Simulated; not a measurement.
# How long does r²SCAN take for C3HO?

C3HO (SMILES [C][CH].[C][O]) has 5 atoms, and is taken here as neutral and with spin multiplicity 2. A run at the r²SCAN-D4/def2-SVP level (61 basis functions) finished in 1.7 s, on 1 thread of an Intel Xeon Platinum 8488C (Sapphire Rapids). Every run below took under ten seconds.

Neighbour distances: C–O 1.13 Å, C–C 1.19 Å, C–H 1.06 Å. No bond of normal length joins C2H and CO, which come within 3.16 Å. Single points, computed with an electronic-structure code. Settings: unrestricted. Each one ran with 1 thread of an Intel Xeon Platinum 8488C (Sapphire Rapids).
- r²SCAN-D4 (def2-SVP, 61 functions; no search from other starts): 1.7 s; energy −189.66136 hartree
- HF (STO-3G, 21 functions): 0.22 s; energy −186.41886 hartree

No ratio is drawn from the two times, since the runs differ in settings. ⟨S²⟩ of the unrestricted determinant reaches 1.23, against 0.75 for a pure spin state.

The r²SCAN-D4/def2-SVP run was launched with `dft run input.yaml --threads 1 --pin off --max-ram 2610MiB --events-out events.jsonl --progress --plain --runs-dir runs`.

Each time is the wall time of a single run on a shared host, where other jobs can slow it. The program was a development build of December 2026, and later builds may differ in speed. Unless noted, its times include a search for a lower state from other starts. Results belong to these settings; their convergence is not shown here.
